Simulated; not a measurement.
# Timings for RbSb2: PBEsol and r²SCAN

The system is a crystal of composition RbSb2. A relaxation of cell and atoms at the r²SCAN+rVV10 level (6 atoms, 4×4×4 k mesh) finished in 2.6 min, on 2 threads of an Arm Neoverse V1. Every run below took under five minutes.

Starting cell: 6 atoms, space group I4/mmm, edges of 5.490, 7.175 and 7.174 Å, angles of 90°, 47.10 Å³ per atom. Relaxation of cell and atoms, computed with an electronic-structure code. Further output: fields on a grid. Settings: plane waves to 500 eV with PAW; a 4×4×4 k mesh; no spin polarisation. r²SCAN+rVV10 took 2.6 min on 2 threads of an Arm Neoverse V1. Result: relaxed volume 47.33 Å³/atom, no gap.

Starting cell: 6 atoms, space group Pnnm, edges of 7.165, 7.306 and 4.771 Å, angles of 90°, 41.63 Å³ per atom. Relaxation of cell and atoms, run with an electronic-structure code. Settings: plane waves to 420 eV with PAW; a 4×4×4 k mesh; no spin polarisation. PBEsol took 4.7 min on 2 threads of an Arm Neoverse V1. Result: relaxed volume 47.10 Å³/atom, no gap.

The r²SCAN+rVV10 run was launched with `dft run input.yaml --threads 2 --pin off --max-ram 2211MiB --backend cpu --events-out ev --progress --plain --runs-dir out`.

Times are wall-clock times, each measured once on a host shared with other jobs, which makes it rough. The program was a development build of December 2026, and later builds may differ in speed. Results belong to these settings; their convergence is not shown here.
